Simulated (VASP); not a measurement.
# Ti3Cd at 2 levels of theory: results, times and hardware

The system is a crystal of composition Ti3Cd. A relaxation of cell and atoms at the r²SCAN level (4 atoms, 10×10×10 k mesh) finished in 16 min in VASP, with 1 MPI rank on an Intel Xeon (Emerald Rapids).

Starting cell: 4 atoms, space group Pm-3m, edges of 4.151 Å, angles of 90°, 17.88 Å³ per atom. Relaxations of cell and atoms, run with VASP 6.6.1. Settings: plane waves to 600 eV with PAW (Cd, Ti_sv); no spin polarisation.
- PBEsol (5×5×5 mesh): 2.2 min with 1 MPI rank on an Intel Xeon Platinum 8259CL (Cascade Lake); relaxed volume 17.11 Å³/atom, no gap
- r²SCAN (10×10×10 mesh): 16 min with 1 MPI rank on an Intel Xeon (Emerald Rapids); relaxed volume 17.76 Å³/atom, no gap

No ratio is drawn from the two times, since the runs differ in hardware and settings. The time of r²SCAN includes a first step with PBE, which took 65 s.

Each step of the r²SCAN run was launched with `mpirun -np 1 vasp_std > vasp.out`.

Times are wall-clock times, each measured once on a host shared with other jobs, which makes it rough. The results hold for the settings shown, and need not be converged.
